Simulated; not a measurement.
How long does HSE06 take for CaGa35N35?

The system is a supercell of composition CaGa35N35 with a charge of −1 per cell. A run at the HSE06 level (71 atoms, 1×1×1 shifted k mesh) finished in 83 s, on one NVIDIA H100 GPU and 4 threads of an AMD EPYC 7R13 (Zen 3), building on an earlier run. Every run below took under five minutes.

Cell: 71 atoms, edges of 9.656, 9.656 and 10.487 Å, angles of 90°, 90° and 120°, 11.93 Å³ per atom. Single points with forces, run with an electronic-structure code. Settings: spin-polarised; total moment held. Each one ran with one NVIDIA H100 GPU and 4 threads of an AMD EPYC 7R13 (Zen 3).

Method  Basis                         k mesh         Gap (eV)  Largest force (eV/Å)  Net moment (μB)  Wall time  Notes
PBE     PAW (an earlier set), 420 eV  1×1×1 shifted  0.48      0.028                 1.00             4.2 s      started from an earlier run
r²SCAN  PAW (an earlier set), 500 eV  2×2×2 shifted  0.65      0.277                 1.00             10 s
HSE06   PAW (an earlier set), 420 eV  1×1×1 shifted  1.29      0.336                 1.00             83 s       started from an earlier run; also populations, field gradients and analysis of states

No ratio to PBE is drawn for r²SCAN or HSE06, since the runs differ in settings. The gap is 0.81 eV wider with HSE06 than with PBE.

Each time is the wall time of a single run on a host shared with other jobs, which makes it rough. Other jobs may have used the GPU too. The times of the program are those of a development build of December 2026. With spin, its times can include a search for a lower state. Gaps lie between the cell's highest filled and lowest empty level on the k mesh. The 1×1×1 mesh is coarse, and a denser one would cost more. Results belong to these settings; their convergence is not shown here.
